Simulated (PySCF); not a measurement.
# How long does PBE0 take for CNOPb?

CNOPb has 4 atoms, and is taken here with a charge of +3 and with spin multiplicity 1. A run at the PBE0 level (68 basis functions) took 1.7 s in PySCF, on 2 threads of an Arm Neoverse V1, building on an earlier run. Every run below took under a minute.

Neighbour distances: Pb–N 1.97 Å, C–O 1.15 Å, C–N 1.26 Å. Single points with forces, computed with PySCF 2.14.0. Settings: Pb def2-SVP with ECP60, N def2-SVP, C def2-SVP, O def2-SVP (68 functions); density fitting; started from an earlier run. Hardware for each run: 2 threads of an Arm Neoverse V1.
- PBE: 19 s; energy −358.76580 hartree
- CAM-B3LYP: 2.5 s; energy −358.94359 hartree, HOMO–LUMO gap 3.16 eV
- PBE0: 1.7 s; energy −358.86326 hartree, HOMO–LUMO gap 0.50 eV
- ωB97X: 2.3 s; energy −358.88882 hartree, HOMO–LUMO gap 2.00 eV

No ratio to PBE is drawn for CAM-B3LYP, PBE0 or ωB97X, because of a start from an earlier run.

The PBE0 run was launched with `OMP_NUM_THREADS=2 python run.py`.

Each time is the wall time of a single run on a shared host, where other jobs can slow it. The results hold for the settings shown, and need not be converged.
